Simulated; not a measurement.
# C2H7AlCl2 at 12 levels of theory: results, times and hardware

C2H7AlCl2 has 12 atoms, and is taken here as neutral and with spin multiplicity 1. A run at the CCSD(T)/def2-TZVPP level (286 basis functions) took 69 s, on 8 threads of an Intel Xeon Platinum 8488C (Sapphire Rapids). Every run below took under five minutes.

Neighbour distances: Al–Cl 2.10 Å, Al–C 1.93 Å, C–H 1.09 Å. No bond of normal length joins CH3AlCl2 and CH4, which come within 2.60 Å. The geometry need not be a minimum. Single points, run with an electronic-structure code. Each one ran with 8 threads of an Intel Xeon Platinum 8488C (Sapphire Rapids).

| Method | Basis | Energy (hartree) | Correlation energy (hartree) | HOMO–LUMO gap (eV) | Wall time | Notes |
| --- | --- | --- | --- | --- | --- | --- |
| LDA | def2-TZVPP (286 functions) | −1238.66142 | – | – | 0.85 s |  |
| PBE-D4 | def2-TZVPP (286 functions) | −1242.85087 | – | – | 1.3 s |  |
| B97M-V | def2-TZVPP (286 functions) | −1243.19144 | – | – | 3.6 s |  |
| r²SCAN-D4 | def2-TZVPP (286 functions) | −1243.34668 | – | – | 2.0 s |  |
| HF | STO-3G (44 functions) | −1227.26423 | – | – | 0.15 s |  |
| B3LYP-D4 | def2-TZVPP (286 functions) | −1243.55790 | – | – | 1.7 s |  |
| PBE0-D4 | def2-TZVPP (286 functions) | −1242.96834 | – | 8.39 | 2.0 s |  |
| ωB97M-V | def2-TZVPP (286 functions) | −1243.36437 | – | – | 4.2 s |  |
| B2PLYP | def2-TZVPP (286 functions) | −1243.02472 | – | – | 3.4 s | 17 frozen orbitals |
| MP2 | def2-QZVPP (534 functions) | −1241.89418 | −0.90004 | – | 12 s | 17 frozen orbitals |
| RPA@PBE | def2-TZVPP (286 functions) | −1242.31763 | −1.41421 | – | 3.1 s | 17 frozen orbitals |
| CCSD(T) | def2-TZVPP (286 functions) | −1241.89067 | −0.93317 | – | 69 s | 17 frozen orbitals |

With matching settings and hardware, B2PLYP/def2-TZVPP took about 2.6 times as long as PBE-D4/def2-TZVPP, RPA@PBE/def2-TZVPP about 2.4 times and CCSD(T)/def2-TZVPP about 53 times. No ratio to PBE-D4/def2-TZVPP is drawn for MP2/def2-QZVPP, since the runs differ in settings.

The CCSD(T)/def2-TZVPP run was launched with `dft run in.yaml --threads 8 --pin off --events-out ev --progress --plain --max-ram 19148MiB`.

Each time is the wall time of a single run on a host shared with other jobs, which makes it rough. The program was a development build of December 2026, and later builds may differ in speed. Unless noted, its times include a search for a lower state from other starts. The results hold for the settings shown, and need not be converged.
